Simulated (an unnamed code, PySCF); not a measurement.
# C4H9NO2 at 3 levels of theory: results, times and hardware

C4H9NO2 (SMILES [H]N=CCOCOC) has 16 atoms, and is taken here as neutral and with spin multiplicity 1. A TDDFT calculation at the PBE0/def2-SVPD level (218 basis functions) finished in 37 s in PySCF, on 1 thread of an Arm Neoverse V1.

Neighbour distances include: C–O 1.39 to 1.41 Å, C–N 1.25 Å, C–C 1.50 Å, N–H 1.02 Å. TDDFT calculations with polarisability, run with PySCF 2.14.0 (with in-house routines). Settings: density fitting. Hardware for each run: 1 thread of an Arm Neoverse V1.

| Method | Basis | Lowest singlet excitation (eV) | HOMO–LUMO gap (eV) | Wall time | Notes |
| --- | --- | --- | --- | --- | --- |
| BP86 | pcSseg-0 (81 functions) | 4.68 | 4.20 | 8.5 s | 3 singlets; Tamm–Dancoff |
| PBE0 | def2-SVPD (218 functions) | 5.06 | 7.03 | 37 s | 6 singlets and 2 triplets; also fields on a grid |

No ratio is drawn from the two times, since the runs differ in settings.

Another geometry was used too. Neighbour distances include: C–O 1.39 to 1.42 Å, C–N 1.25 Å, C–C 1.51 Å, N–H 1.02 Å. Single point, computed with the unnamed code. Settings: def2-SVP (143 functions); no search from other starts; r²SCAN-D4 on 4 threads of an Arm Neoverse V2. Result: energy −362.51109 hartree.

The r²SCAN-D4/def2-SVP run was launched with `dft run input.yaml --threads 4 --pin off --max-ram 7830MiB --events-out events.jsonl --progress --plain --runs-dir runs`.

Times are wall-clock times, each measured once on a shared host, where other jobs can slow it. The unnamed code was a development build of December 2026. Results belong to these settings; their convergence is not shown here.
